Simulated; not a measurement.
# Timings for C8H7: HF and r²SCAN

C8H7 (SMILES C=CC#Cc1c[c+]1C) has 15 atoms, and is taken here with a charge of +1 and with spin multiplicity 1. A run at the r²SCAN-D4/def2-SVP level (147 basis functions) took 1.7 s, on 4 threads of an Arm Neoverse V1. Every run below took under ten seconds.

Neighbour distances: C–C 1.22 to 1.44 Å, C–H 1.07 to 1.09 Å. Single points, run with an electronic-structure code. Each one ran with 4 threads of an Arm Neoverse V1.
- r²SCAN-D4 (def2-SVP, 147 functions; no search from other starts): 1.7 s; energy −308.23313 hartree
- HF (STO-3G, 47 functions): 0.18 s; energy −302.92432 hartree

No ratio is drawn from the two times, since the runs differ in settings.

The r²SCAN-D4/def2-SVP run was launched with `dft run input.yaml --threads 4 --pin off --max-ram 7830MiB --events-out events.jsonl --progress --plain --runs-dir runs`.

Each time is the wall time of a single run on a host shared with other jobs, which makes it rough. The program was a development build of December 2026, and later builds may differ in speed. Unless noted, its times include a search for a lower state from other starts. Results belong to these settings; their convergence is not shown here.
